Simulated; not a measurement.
The cost of calculations on C4H4N

C4H4N has 9 atoms, and is taken here with a charge of +1 and with spin multiplicity 1. A run at the MP2/def2-QZVPP level (400 basis functions) finished in 11 s, on 4 threads of an Arm Neoverse V2.

Neighbour distances: C–N 1.29 to 1.37 Å, C–C 1.33 to 1.55 Å, C–H 1.08 to 1.09 Å. Single points, run with an electronic-structure code. Hardware for each run: 4 threads of an Arm Neoverse V2.

Method     Basis                       Energy (hartree)  Correlation energy (hartree)  Wall time  Notes
LDA        def2-TZVPP                  −207.36951        –                             1.1 s
PBE-D4     def2-TZVPP                  −208.99299        –                             1.5 s
r²SCAN-D4  def2-TZVPP                  −209.12744        –                             2.9 s
B3LYP-D4   def2-TZVPP                  −209.26485        –                             1.6 s
PBE0-D4    def2-SVP (90 functions)     −208.77333        –                             0.56 s
ωB97M-V    def2-TZVPP                  −209.17535        –                             5.5 s
B2PLYP     def2-TZVPP                  −209.07470        –                             3.1 s      5 frozen orbitals
MP2        def2-QZVPP (400 functions)  −208.79341        −0.81787                      11 s       5 frozen orbitals
CCSD(T)    def2-TZVPP                  −208.80432        −0.83766                      43 s       5 frozen orbitals

At the same numerical settings on the same kind of machine, ωB97M-V/def2-TZVPP took about 3.7 times as long as PBE-D4/def2-TZVPP, B2PLYP/def2-TZVPP about 2.1 times and CCSD(T)/def2-TZVPP about 29 times. No ratio to PBE-D4/def2-TZVPP is drawn for PBE0-D4/def2-SVP or MP2/def2-QZVPP, since the runs differ in settings.

The MP2/def2-QZVPP run was launched with:
    dft run input.yaml --threads 4 --pin off --max-ram 10240MiB --backend cpu --events-out ev --progress --plain --runs-dir out

Times are wall-clock times, each measured once on a shared host, where other jobs can slow it. The times of the program are those of a development build of December 2026. Unless noted, its times include a search for a lower state from other starts. Results belong to these settings; their convergence is not shown here.
